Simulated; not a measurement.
# CH6OSSi at 2 levels of theory: results, times and hardware

CH6OSSi has 10 atoms, and is taken here with a charge of −1 and with spin multiplicity 2. A run at the ωB97M-V/6-31G* level (76 basis functions) took 14 s, on 2 threads of an Arm Neoverse V1. Every run below took under a minute.

Neighbour distances include: Si–S 2.47 Å, C–S 1.84 Å, Si–O 1.50 Å, Si–H 1.38 to 1.56 Å. No bond of normal length joins CH5OSSi and H, which come within 1.24 Å. The geometry need not be a minimum. Single point, run with an electronic-structure code. Settings: 6-31G* (76 functions); unrestricted. ωB97M-V took 14 s on 2 threads of an Arm Neoverse V1. Result: energy −804.30768 hartree.

Another geometry was used too. Neighbour distances include: Si–S 2.11 Å, C–S 1.84 Å, Si–O 1.65 Å, Si–H 1.49 to 1.52 Å. The geometry need not be a minimum. Single point, run with an electronic-structure code. Settings: def2-TZVP (172 functions); unrestricted. BHLYP took 14 s on 2 threads of an Arm Neoverse V1. Result: energy −804.61650 hartree.

The ωB97M-V/6-31G* run was launched with `dft run in.yaml --threads 2 --pin off --events-out ev --progress --plain --max-ram 4352MiB`.

Each time is the wall time of a single run on a host shared with other jobs, which makes it rough. The times of the program are those of a development build of December 2026. Unless noted, its times include a search for a lower state from other starts. Results belong to these settings; their convergence is not shown here.
